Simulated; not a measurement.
# Timings for CNb: PBE, B2PLYP and more

CNb has 2 atoms, and is taken here as neutral and with spin multiplicity 2. A run at the B2PLYP/def2-QZVPP level (138 basis functions) finished in 9.0 s, on one NVIDIA H100 GPU and 2 threads of an AMD EPYC 7R13 (Zen 3).

Neighbour distances: Nb–C 1.69 Å. Single points, computed with an electronic-structure code. Settings: def2-QZVPP (138 functions); unrestricted; core potential.

| Method | Energy (hartree) | Wall time | Hardware | Notes |
| --- | --- | --- | --- | --- |
| BLYP | −94.85216 | 13 s | 1 × NVIDIA H100 + 2 threads, AMD EPYC 7R13 (Zen 3) |  |
| PBE | −94.85319 | 13 s | 1 × NVIDIA H100 + 2 threads, AMD EPYC 7R13 (Zen 3) |  |
| B97M-V | −94.87832 | 15 s | 1 × NVIDIA H100 + 2 threads, AMD EPYC 7R13 (Zen 3) |  |
| r²SCAN | −94.88101 | 15 s | 1 × NVIDIA H100 + 2 threads, AMD EPYC 7R13 (Zen 3) |  |
| HF | −94.06753 | 36 s | 1 thread, AMD EPYC 7R13 (Zen 3) |  |
| B3LYP | −94.89638 | 10 s | 1 × NVIDIA H100 + 2 threads, AMD EPYC 7R13 (Zen 3) |  |
| PBE0 | −94.81465 | 7.0 s | 1 × NVIDIA H100 + 2 threads, AMD EPYC 7R13 (Zen 3) |  |
| ωB97M-V | −94.76960 | 11 s | 1 × NVIDIA H100 + 2 threads, AMD EPYC 7R13 (Zen 3) |  |
| B2PLYP | −94.68652 | 9.0 s | 1 × NVIDIA H100 + 2 threads, AMD EPYC 7R13 (Zen 3) | 5 frozen orbitals |

No ratio to PBE is drawn for the higher levels, because of searches for a lower state. ⟨S²⟩ of the unrestricted determinant reaches 2.32, against 0.75 for a pure spin state.

Neighbour distances at the start: Nb–C 1.68 Å. Geometry optimisations, computed with an electronic-structure code. Settings: def2-TZVPP (87 functions); unrestricted; core potential. Hardware for each run: 2 threads of an AMD EPYC (Zen 3).

| Method | Energy (hartree) | Dipole (D) | Wall time | Notes |
| --- | --- | --- | --- | --- |
| PBE-D4 | −94.85085 | 4.40 | 2.2 min |  |
| r²SCAN-D4 | −94.87761 | 5.39 | 6.0 min |  |
| B3LYP-D4 | −94.89544 | 5.98 | 2.7 min |  |
| B2PLYP | −94.76024 | – | 2.8 min | 1 frozen orbital |

No ratio to PBE-D4 is drawn for r²SCAN-D4, B3LYP-D4 or B2PLYP, because of possibly different numbers of steps. ⟨S²⟩ of the unrestricted determinant reaches 1.46, against 0.75 for a pure spin state.

The B2PLYP/def2-QZVPP run was launched with `dft run in.yaml --threads 2 --pin off --events-out ev --progress --plain --max-ram 24576MiB --backend cuda --devices 0, --max-vram 18GiB`.

Each time is the wall time of a single run on a shared host, where other jobs can slow it. Other jobs may have used the GPU too. The program was a development build of December 2026, and later builds may differ in speed. Unless noted, its times include a search for a lower state from other starts. Results belong to these settings; their convergence is not shown here.
